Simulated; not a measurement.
# Timings for Ta2H4O7: PBE, PBE0 and more

Ta2H4O7 has 13 atoms, and is taken here as neutral and with spin multiplicity 3, which need not be its ground state. A run at the PBE0-D4/def2-TZVP level (321 basis functions) finished in 63 s, on 4 threads of an Arm Neoverse V1. Every run below took under five minutes.

Neighbour distances: Ta–Ta 3.82 Å, Ta–O 1.74 to 1.94 Å, O–H 0.97 Å. Single points, computed with an electronic-structure code. Settings: def2-TZVP (321 functions); unrestricted; no search from other starts; core potential. Each one ran with 4 threads of an Arm Neoverse V1.

| Method | Energy (hartree) | Wall time | Notes |
| --- | --- | --- | --- |
| PBE-D4 | −643.11819 | 36 s | started from an earlier run |
| r²SCAN-D4 | −643.38418 | 81 s | started from an earlier run |
| PBE0-D4 | −642.97408 | 63 s |  |

No ratio to PBE-D4 is drawn for r²SCAN-D4 or PBE0-D4, because of different settings or a start from an earlier run.

The PBE0-D4 run was launched with `dft run in.yaml --threads 4 --pin off --events-out ev --progress --plain --max-ram 8704MiB`.

Times are wall-clock times, each measured once on a shared host, where other jobs can slow it. The program was a development build of December 2026, and later builds may differ in speed. The results hold for the settings shown, and need not be converged.
